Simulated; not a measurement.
# The cost of calculations on C4H7AlO

C4H7AlO has 13 atoms, and is taken here as neutral and with spin multiplicity 1. A run at the CCSD(T)/def2-TZVPP level (295 basis functions) took 17 min, on 4 threads of an Arm Neoverse V1.

Neighbour distances include: Al–C 1.96 to 2.39 Å, C–O 1.27 to 1.52 Å, C–C 1.22 Å, Al–H 1.59 Å. Single points, computed with an electronic-structure code. Hardware for each run: 4 threads of an Arm Neoverse V1.

| Method | Basis | Energy (hartree) | Correlation energy (hartree) | HOMO–LUMO gap (eV) | Dipole (D) | Wall time | Notes |
| --- | --- | --- | --- | --- | --- | --- | --- |
| PBE-D4 | def2-TZVPP (295 functions) | −473.87085 | – | 4.30 | 0.81 | 3.8 s | also forces |
| r²SCAN-D4 | def2-TZVPP (295 functions) | −474.13293 | – | 4.87 | 0.82 | 7.5 s | also forces |
| PBE0-D4 | def2-TZVPP (295 functions) | −473.90815 | – | 6.53 | – | 4.7 s |  |
| ωB97M-V | def2-TZVPP (295 functions) | −474.17772 | – | 10.57 | 0.73 | 18 s | also forces |
| ωB97X-V | def2-TZVPP (295 functions) | −474.17885 | – | 10.98 | – | 12 s |  |
| B2PLYP | def2-TZVPP (295 functions) | −473.98058 | – | – | – | 9.0 s | 10 frozen orbitals |
| MP2 | def2-QZVPP (565 functions) | −473.37527 | −1.03300 | – | – | 40 s | 10 frozen orbitals |
| CCSD(T) | def2-TZVPP (295 functions) | −473.37733 | −1.05252 | – | – | 17 min | 10 frozen orbitals |

At the same numerical settings on the same kind of machine, r²SCAN-D4/def2-TZVPP took about 2.0 times as long as PBE-D4/def2-TZVPP, and ωB97M-V/def2-TZVPP about 4.7 times. No ratio to PBE-D4/def2-TZVPP is drawn for the other higher levels, since the runs differ in settings.

The CCSD(T)/def2-TZVPP run was launched with `dft run in.yaml --threads 4 --pin off --events-out ev --progress --plain --max-ram 10444MiB`.

Each time is the wall time of a single run on a host shared with other jobs, which makes it rough. The times of the program are those of a development build of December 2026. Unless noted, its times include a search for a lower state from other starts. The results hold for the settings shown, and need not be converged.
